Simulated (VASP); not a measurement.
Cu3AsSe4: results and run times by method

The system is a crystal of composition Cu3AsSe4. A relaxation of cell and atoms at the r²SCAN level (8 atoms, 10×10×10 k mesh) took 56 min in VASP, with 4 MPI ranks on an Intel Xeon Platinum 8259CL (Cascade Lake).

Starting cell: 8 atoms, space group I-42m, edges of 6.781 Å, angles of 131.6°, 131.6° and 70.9°, 21.35 Å³ per atom. Relaxations of cell and atoms, computed with VASP 6.6.1. Settings: plane waves to 600 eV with PAW (As, Cu, Se); a 10×10×10 k mesh; no spin polarisation.

Method  Relaxed volume (Å³/atom)  Gap (eV)  Wall time  Hardware
LDA     20.40                     none      23 min     4 MPI ranks, Intel Xeon Platinum 8488C (Sapphire Rapids)
PBEsol  21.04                     none      12 min     4 MPI ranks, Intel Xeon 6975P-C (Granite Rapids)
r²SCAN  21.42                     none      56 min     4 MPI ranks, Intel Xeon Platinum 8259CL (Cascade Lake)

No ratio to LDA is drawn for r²SCAN, since the runs differ in hardware. The cell relaxes to 21.42 Å³ per atom with r²SCAN, against 20.40 with LDA.

The r²SCAN run was launched with:
    mpirun -np 4 vasp_std > vasp.out

Times are wall-clock times, each measured once on a host shared with other jobs, which makes it rough. The results hold for the settings shown, and need not be converged.
